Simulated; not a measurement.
How long does RPA@PBE take for Au3Si4?

Au3Si4 has 7 atoms, and is taken here with a charge of −1 and with spin multiplicity 1. A run at the RPA@PBE/def2-TZVPD level (301 basis functions) needed 25 s, on 4 threads of an Arm Neoverse V1, building on an earlier run. Every run below took under a minute.

Neighbour distances: Au–Au 3.30 Å, Au–Si 2.38 to 2.43 Å, Si–Si 2.41 to 2.44 Å. Single points, computed with an electronic-structure code. Settings: def2-TZVPD (301 functions); no search from other starts; core potential; started from an earlier run. Each one ran with 4 threads of an Arm Neoverse V1.

Method        Energy (hartree)  Correlation energy (hartree)  HOMO–LUMO gap (eV)  Wall time  Notes
PBE-D4        −1565.03487       –                             1.74                11 s       also forces
r²SCAN-D4     −1565.52393       –                             1.94                21 s
CAM-B3LYP-D4  −1565.26346       –                             4.70                21 s
PBE0-D4       −1564.95523       –                             3.03                22 s
ωB97M-V       −1565.06529       –                             6.02                46 s
B2PLYP        −1564.37814       –                             –                   27 s       20 frozen orbitals
MP2           −1562.14032       −1.97389                      –                   17 s       20 frozen orbitals
RPA@PBE       −1562.59472       −2.54733                      –                   25 s       20 frozen orbitals

No ratio to PBE-D4 is drawn for the higher levels, since the runs differ in settings.

The RPA@PBE run was launched with:
    dft run in.yaml --threads 4 --pin off --events-out ev --progress --plain --max-ram 4787MiB

Times are wall-clock times, each measured once on a shared host, where other jobs can slow it. The times of the program are those of a development build of December 2026. The results hold for the settings shown, and need not be converged.
